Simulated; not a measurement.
ZnGa15N15O: results and run times by method

The system is a periodic cell of composition ZnGa15N15O. A run at the HSE06 level (96 atoms, 1×1×1 k mesh) needed 96 s, on one NVIDIA H100 GPU and 4 threads of an AMD EPYC 7R13 (Zen 3). Every run below took under five minutes.

Cell: 96 atoms, space group P1, edges of 9.563, 11.047 and 10.385 Å, angles of 90°, 11.43 Å³ per atom. Single point with forces, populations and analysis of states, run with an electronic-structure code. Settings: plane waves to 420 eV with PAW; a 1×1×1 k mesh; no spin polarisation. HSE06 took 96 s on one NVIDIA H100 GPU and 4 threads of an AMD EPYC 7R13 (Zen 3). Result: gap 2.76 eV, largest force 0.300 eV/Å.

Starting cell: 96 atoms, space group P1, edges of 9.557, 11.035 and 10.375 Å, angles of 90°, 11.40 Å³ per atom. Relaxation of the atoms and part of the cell, computed with an electronic-structure code. Further output: populations. Settings: plane waves to 420 eV with PAW; a 1×1×1 shifted k mesh; no spin polarisation; symmetry off. PBEsol took 40 s on one NVIDIA H100 GPU and 4 threads of an AMD EPYC 7R13 (Zen 3). Result: relaxed volume 11.43 Å³/atom, gap 2.46 eV.

The HSE06 run was launched with:
    dft run in.yaml --threads 4 --pin off --max-ram 61750MiB --runs-dir r --events-out ev --progress --plain --backend cuda --devices 0, --max-vram 37GiB

Times are wall-clock times, each measured once on a shared host, where other jobs can slow it. Other jobs may have used the GPU too. The times of the program are those of a development build of December 2026. Gaps are read on the k mesh, which can miss the band edges. Results belong to these settings; their convergence is not shown here.
